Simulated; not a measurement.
# What PBE and PBE0 cost for Ga2P3

Ga2P3 has 5 atoms, and is taken here with a charge of −1 and with spin multiplicity 3, which need not be its ground state. A run at the PBE0-D4/def2-TZVPD level (237 basis functions) finished in 70 s, on 4 threads of an Arm Neoverse N1. Every run below took under five minutes.

Neighbour distances: Ga–P 2.55 Å, P–P 2.19 to 2.36 Å. Single points, run with an electronic-structure code. Settings: def2-TZVPD (237 functions); unrestricted; no search from other starts. Each one ran with 4 threads of an Arm Neoverse N1.

| Method | Energy (hartree) | Wall time | Notes |
| --- | --- | --- | --- |
| PBE-D4 | −4872.87387 | 12 s | started from an earlier run |
| r²SCAN-D4 | −4873.79749 | 37 s | started from an earlier run |
| PBE0-D4 | −4873.01089 | 70 s |  |

No ratio to PBE-D4 is drawn for r²SCAN-D4 or PBE0-D4, because of different settings or a start from an earlier run. The highest filled level lies above zero in at least one run, where the extra charge is then held only by the finite basis.

The PBE0-D4 run was launched with `dft run in.yaml --threads 4 --pin off --events-out ev --progress --plain --max-ram 4787MiB`.

Times are wall-clock times, each measured once on a host shared with other jobs, which makes it rough. The times of the program are those of a development build of December 2026. Results belong to these settings; their convergence is not shown here.
